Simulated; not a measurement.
# Timings for Si5H14O: PBE, CCSD(T) and more

Si5H14O has 20 atoms, and is taken here as neutral and with spin multiplicity 1. A run at the CCSD(T)/def2-TZVPP level (437 basis functions) took 19 s, on one NVIDIA H100 GPU and 4 threads of an AMD EPYC 7R13 (Zen 3).

Neighbour distances: Si–Si 2.34 Å, Si–O 1.71 to 1.84 Å, Si–H 1.48 to 1.72 Å, O–H 1.09 Å. The geometry comes from a search for a transition state. Single points, computed with an electronic-structure code.

| Method | Basis | Energy (hartree) | Correlation energy (hartree) | HOMO–LUMO gap (eV) | Wall time | Hardware | Notes |
| --- | --- | --- | --- | --- | --- | --- | --- |
| BLYP-D4 | def2-TZVPP (437 functions) | −1531.12143 | – | – | 2.2 s | 1 × NVIDIA H100 + 4 threads, AMD EPYC 7R13 (Zen 3) |  |
| PBE-D4 | def2-TZVPP (437 functions) | −1530.30428 | – | – | 2.3 s | 1 × NVIDIA H100 + 4 threads, AMD EPYC 7R13 (Zen 3) |  |
| B97M-V | def2-TZVPP (437 functions) | −1530.75386 | – | – | 2.8 s | 1 × NVIDIA H100 + 4 threads, AMD EPYC 7R13 (Zen 3) |  |
| r²SCAN-D4 | def2-TZVPP (437 functions) | −1530.97199 | – | – | 2.5 s | 1 × NVIDIA H100 + 4 threads, AMD EPYC 7R13 (Zen 3) |  |
| HF | STO-3G (64 functions) | −1509.91560 | – | – | 0.30 s | 4 threads, AMD EPYC 7R13 (Zen 3) |  |
| B3LYP-D4 | def2-TZVPP (437 functions) | −1531.29333 | – | – | 2.9 s | 1 × NVIDIA H100 + 4 threads, AMD EPYC 7R13 (Zen 3) |  |
| PBE0-D4 | def2-TZVPP (437 functions) | −1530.45549 | – | 6.04 | 2.0 s | 1 × NVIDIA H100 + 4 threads, AMD EPYC 7R13 (Zen 3) |  |
| ωB97M-V | def2-TZVPP (437 functions) | −1530.96209 | – | – | 4.4 s | 1 × NVIDIA H100 + 4 threads, AMD EPYC 7R13 (Zen 3) |  |
| B2PLYP | def2-TZVPP (437 functions) | −1530.46419 | – | – | 2.9 s | 1 × NVIDIA H100 + 4 threads, AMD EPYC 7R13 (Zen 3) | 26 frozen orbitals |
| MP2 | def2-QZVPP (827 functions) | −1528.73592 | −0.98830 | – | 5.5 s | 1 × NVIDIA H100 + 4 threads, AMD EPYC 7R13 (Zen 3) | 26 frozen orbitals |
| RPA@PBE | def2-TZVPP (437 functions) | −1529.32477 | −1.73532 | – | 3.8 s | 1 × NVIDIA H100 + 4 threads, AMD EPYC 7R13 (Zen 3) | 26 frozen orbitals |
| CCSD(T) | def2-TZVPP (437 functions) | −1528.76412 | −1.06556 | – | 19 s | 1 × NVIDIA H100 + 4 threads, AMD EPYC 7R13 (Zen 3) | 26 frozen orbitals |

No ratio to PBE-D4/def2-TZVPP is drawn for the higher levels, because of different settings or a GPU on a shared host.

The CCSD(T)/def2-TZVPP run was launched with `dft run in.yaml --threads 4 --pin off --events-out ev --progress --plain --max-ram 63488MiB --backend cuda --devices 0, --max-vram 37GiB`.

Times are wall-clock times, each measured once on a host shared with other jobs, which makes it rough. Other jobs may have used the GPU too. The program was a development build of December 2026, and later builds may differ in speed. Unless noted, its times include a search for a lower state from other starts. Results belong to these settings; their convergence is not shown here.
